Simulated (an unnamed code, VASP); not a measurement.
The cost of calculations on ScGaCl6

The system is a crystal of composition ScGaCl6. A relaxation of cell and atoms at the r²SCAN+rVV10 level (8 atoms, 6×6×4 k mesh) finished in 2.7 min in the unnamed code, on 4 threads of an Intel Xeon at 2.5 GHz (Skylake/Cascade Lake).

Starting cell: 8 atoms, space group P4/mmm, edges of 4.376, 4.376 and 9.289 Å, angles of 90°, 22.23 Å³ per atom. Relaxation of cell and atoms, run with the unnamed code. Settings: plane waves to 500 eV with PAW; a 6×6×4 k mesh; no spin polarisation. r²SCAN+rVV10 took 2.7 min on 4 threads of an Intel Xeon at 2.5 GHz (Skylake/Cascade Lake). Result: relaxed volume 22.45 Å³/atom, no gap.

The cell is the same as at the start above. Single point with forces and stress, computed with VASP 6.6.1. Settings: plane waves to 520 eV with PAW (Cl, Ga_d, Sc_sv); a 4×4×2 k mesh; no spin polarisation; PBEsol. Result: no gap, pressure 0.0 GPa, largest force 0.008 eV/Å.

A busy host probably lengthened the run of PBEsol.

The r²SCAN+rVV10 run was launched with:
    dft run input.yaml --threads 4 --pin off --max-ram 4608MiB --backend cpu --events-out ev --progress --plain --runs-dir out

Times are wall-clock times, each measured once on a shared host, where other jobs can slow it. The unnamed code was a development build of December 2026, and later builds may differ in speed. Results belong to these settings; their convergence is not shown here.
